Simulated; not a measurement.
The cost of calculations on SnSiH5F

SnSiH5F has 8 atoms, and is taken here with a charge of +1 and with spin multiplicity 2. A run at the PBE0/def2-TZVPP level (193 basis functions) took 32 s, on 2 threads of an Arm Neoverse V1. Every run below took under a minute.

Neighbour distances: Sn–Si 2.57 Å, Si–F 1.61 Å, Sn–H 1.71 Å, Si–H 1.49 Å. Single point, computed with an electronic-structure code. Settings: def2-TZVPP (193 functions); unrestricted; core potential. PBE0 took 32 s on 2 threads of an Arm Neoverse V1. Result: energy −606.14638 hartree.

Another geometry was used too. Neighbour distances: Si–F 2.01 Å. No bond of normal length joins its 7 pieces, which come within 1.86 Å. The geometry need not be a minimum. Single point, computed with an electronic-structure code. Settings: def2-SVPD (119 functions); restricted open-shell; core potential. B97M-V took 27 s on 2 threads of an Arm Neoverse V1. Result: energy −605.84103 hartree.

The PBE0/def2-TZVPP run was launched with:
    dft run in.yaml --threads 2 --pin off --events-out ev --progress --plain --max-ram 4352MiB

Times are wall-clock times, each measured once on a host shared with other jobs, which makes it rough. The program was a development build of December 2026, and later builds may differ in speed. Unless noted, its times include a search for a lower state from other starts. Results belong to these settings; their convergence is not shown here.
